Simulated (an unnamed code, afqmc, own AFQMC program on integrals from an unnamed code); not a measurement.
NiGe at 13 levels of theory: results, times and hardware

NiGe has 2 atoms, and is taken here with a charge of +1 and with spin multiplicity 4, which need not be its ground state. A run at the CCSDT(Q)/def2-SVP level (63 basis functions) finished in 5.5 min in the unnamed code, on 1 thread of an Arm Neoverse V1.

Neighbour distances: Ni–Ge 2.36 Å. The geometry need not be a minimum. Single points, computed with the unnamed code. Settings: unrestricted.

Method    Basis                       Energy (hartree)  Correlation energy (hartree)  Wall time  Hardware                                           Notes
BLYP      def2-SVP (63 functions)     −3584.66678       –                             33 s       1 thread, Arm Neoverse V1
PBE       def2-SVP (63 functions)     −3583.95746       –                             29 s       1 thread, Arm Neoverse V1
B97M-V    def2-SVP (63 functions)     −3583.80290       –                             67 s       1 thread, Arm Neoverse V1
r²SCAN    def2-SVP (63 functions)     −3584.48960       –                             21 s       1 thread, Intel Xeon 6975P-C (Granite Rapids)
HF        def2-SVP (63 functions)     −3581.46814       –                             19 s       1 thread, Arm Neoverse V1
B3LYP     def2-SVP (63 functions)     −3584.59991       –                             18 s       1 thread, Arm Neoverse V1
PBE0      def2-SVP (63 functions)     −3584.01154       –                             10 s       1 thread, Intel Xeon 6975P-C (Granite Rapids)
ωB97M-V   def2-SVP (63 functions)     −3584.31256       –                             51 s       1 thread, Intel Xeon 6975P-C (Granite Rapids)
B2PLYP    def2-SVP (63 functions)     −3583.75771       –                             43 s       1 thread, Arm Neoverse V1                          23 frozen orbitals
RPA@PBE   def2-SVP (63 functions)     −3581.85986       −0.48634                      42 s       1 thread, Arm Neoverse V1                          23 frozen orbitals
CCSD(T)   def2-SVP (63 functions)     −3581.74490       −0.30547                      2.8 min    1 thread, Arm Neoverse V1                          23 frozen orbitals; also forces
CCSD(T)   def2-TZVPP (112 functions)  −3582.35733       −0.43887                      43 s       1 × NVIDIA H100 + 1 thread, AMD EPYC 7R13 (Zen 3)  23 frozen orbitals
CCSDT(Q)  def2-SVP (63 functions)     −3581.74914       −0.30971                      5.5 min    1 thread, Arm Neoverse V1                          23 frozen orbitals

No ratio to PBE/def2-SVP is drawn for the higher levels, because of different hardware or settings or searches for a lower state. Some correlated runs don't start from the lowest Hartree–Fock determinant. ⟨S²⟩ of the unrestricted determinant reaches 4.05, against 3.75 for a pure spin state. CCSDT(Q)/def2-SVP lies 4.24 millihartree below CCSD(T)/def2-SVP. The T1 diagnostic reaches 0.081, so coupled cluster is less dependable here than usual. A busy host probably lengthened the run of CCSD(T)/def2-TZVPP.

The geometry is the same as above. Single points, run with afqmc (an in-house AFQMC program). Settings: unrestricted; 13 correlated electrons; integrals made beforehand.

Method      Basis                     Energy (hartree)  Hardware                                            Notes
AFQMC/CISD  def2-SVP (63 functions)   −3581.74234       1 thread, Intel Xeon 6975P-C (Granite Rapids)       phaseless, with the CISD trial state; statistical error 1.16 millihartree
AFQMC/CISD  def2-TZVP (93 functions)  −3582.29601       1 × NVIDIA H100 + 2 threads, AMD EPYC 7R13 (Zen 3)  phaseless, with the CISD trial state; statistical error 0.29 millihartree

The CCSDT(Q)/def2-SVP run was launched with:
    dft run in.yaml --threads 1 --pin off --events-out ev --progress --plain --max-ram 2393MiB

Each time is the wall time of a single run on a host shared with other jobs, which makes it rough. Other jobs may have used the GPU too. The times of the unnamed code are those of a development build of December 2026. Unless noted, its times include a search for a lower state from other starts. The results hold for the settings shown, and need not be converged.
